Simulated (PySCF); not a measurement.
# Timings for C8H7NSe: WP04, PBE0 and more

C8H7NSe (SMILES Cc1ccc([Se]C#N)cc1) has 17 atoms, and is taken here as neutral and with spin multiplicity 1. An NMR calculation at the PBE0/pcSseg-1 level (229 basis functions) finished in 46 s in PySCF, on 1 thread of an AMD EPYC 7R43 (Zen 3). Every run below took under five minutes.

Neighbour distances: C–Se 1.83 to 1.92 Å, C–N 1.16 Å, C–C 1.39 to 1.50 Å, C–H 1.09 to 1.10 Å. NMR calculations, run with PySCF 2.14.0 (with in-house routines). Settings: pcSseg-1 (229 functions); density fitting. Each run used 1 thread of an AMD EPYC 7R43 (Zen 3).
- PBE0 (continuum solvent, tetrahydrofuran): 46 s; mean C shielding 64.9 ppm, mean H shielding 25.85 ppm, HOMO–LUMO gap 5.66 eV
- WP04 (continuum solvent, chloroform): 46 s; mean C shielding 52.5 ppm, mean H shielding 26.40 ppm, HOMO–LUMO gap 4.71 eV
- ωB97X-D (continuum solvent, chloroform): 63 s; mean C shielding 64.2 ppm, mean H shielding 25.98 ppm, HOMO–LUMO gap 9.16 eV

No ratio to PBE0 is drawn for WP04 or ωB97X-D, since the runs differ in settings.

Times are wall-clock times, each measured once on a host shared with other jobs, which makes it rough. The results hold for the settings shown, and need not be converged.
